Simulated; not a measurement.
# Timings for AlBH2OCl: r²SCAN, CCSD(T) and more

AlBH2OCl (SMILES B[O+]=[Al-2][Cl]) has 6 atoms, and is taken here with a charge of −1 and with spin multiplicity 1. A run at the CCSD(T)/def2-SVPD level (110 basis functions) finished in 5.7 s, on 2 threads of an Arm Neoverse V2. Every run below took under ten seconds.

Neighbour distances: Al–Cl 2.32 Å, Al–O 1.81 Å, B–O 1.31 Å, B–H 1.23 Å. Single points, computed with an electronic-structure code. Hardware for each run: 2 threads of an Arm Neoverse V2.

| Method | Basis | Energy (hartree) | Correlation energy (hartree) | Wall time | Notes |
| --- | --- | --- | --- | --- | --- |
| MP2 | def2-TZVPPD (210 functions) | −802.98002 | −0.60819 | 3.3 s | 12 frozen orbitals |
| CCSD(T) | def2-SVPD (110 functions) | −802.57158 | −0.54649 | 5.7 s | 12 frozen orbitals |

No ratio is drawn from the two times, since the runs differ in settings.

Another geometry was used too. Neighbour distances: Al–Cl 2.40 Å, Al–O 1.76 Å, B–O 1.30 Å, B–H 1.20 Å. Single point, computed with an electronic-structure code. Settings: def2-SVPD (110 functions); no search from other starts. r²SCAN-D4 took 1.6 s on 2 threads of an Arm Neoverse V2. Result: energy −803.65125 hartree.

The CCSD(T)/def2-SVPD run was launched with `dft run input.yaml --threads 2 --pin off --max-ram 4350MiB --events-out events.jsonl --progress --plain --runs-dir runs`.

Each time is the wall time of a single run on a host shared with other jobs, which makes it rough. The program was a development build of December 2026, and later builds may differ in speed. Unless noted, its times include a search for a lower state from other starts. Results belong to these settings; their convergence is not shown here.
